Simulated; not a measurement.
# The cost of calculations on WSF4

WSF4 has 6 atoms, and is taken here with a charge of −1 and with spin multiplicity 2. A run at the CCSD(T)/def2-SVPD level (154 basis functions) finished in 1.8 min, on 4 threads of an Intel Xeon 6975P-C (Granite Rapids), building on an earlier run.

Neighbour distances: W–S 2.16 Å, W–F 1.93 Å. Single points, computed with an electronic-structure code. Settings: unrestricted; no search from other starts; core potential; started from an earlier run. Hardware for each run: 4 threads of an Intel Xeon 6975P-C (Granite Rapids).

| Method | Basis | Energy (hartree) | Correlation energy (hartree) | Wall time | Notes |
| --- | --- | --- | --- | --- | --- |
| PBE-D4 | def2-TZVPD (249 functions) | −864.72322 | – | 2.4 s |  |
| revPBE-D4 | def2-TZVPD (249 functions) | −865.08833 | – | 2.5 s |  |
| r²SCAN-D4 | def2-TZVPD (249 functions) | −865.06990 | – | 5.0 s |  |
| BHLYP-D4 | def2-TZVPD (249 functions) | −864.92103 | – | 6.5 s |  |
| PBE0-D4 | def2-TZVPD (249 functions) | −864.67782 | – | 6.0 s | also forces |
| B2PLYP | def2-TZVPD (249 functions) | −864.74184 | – | 7.0 s | 9 frozen orbitals |
| MP2 | def2-TZVPD (249 functions) | −863.77326 | −1.59321 | 4.9 s | 9 frozen orbitals |
| RPA@PBE | def2-TZVPD (249 functions) | −864.40474 | −2.34681 | 8.0 s | 9 frozen orbitals |
| CCSD(T) | def2-SVPD (154 functions) | −862.86516 | −1.31522 | 1.8 min | 9 frozen orbitals |

No ratio to PBE-D4/def2-TZVPD is drawn for the higher levels, because of different settings or a start from an earlier run. The highest filled level lies above zero in at least one run, where the extra charge is then held only by the finite basis.

The CCSD(T)/def2-SVPD run was launched with `dft run in.yaml --threads 4 --pin off --events-out ev --progress --plain --max-ram 4787MiB`.

Times are wall-clock times, each measured once on a host shared with other jobs, which makes it rough. The times of the program are those of a development build of December 2026. The results hold for the settings shown, and need not be converged.
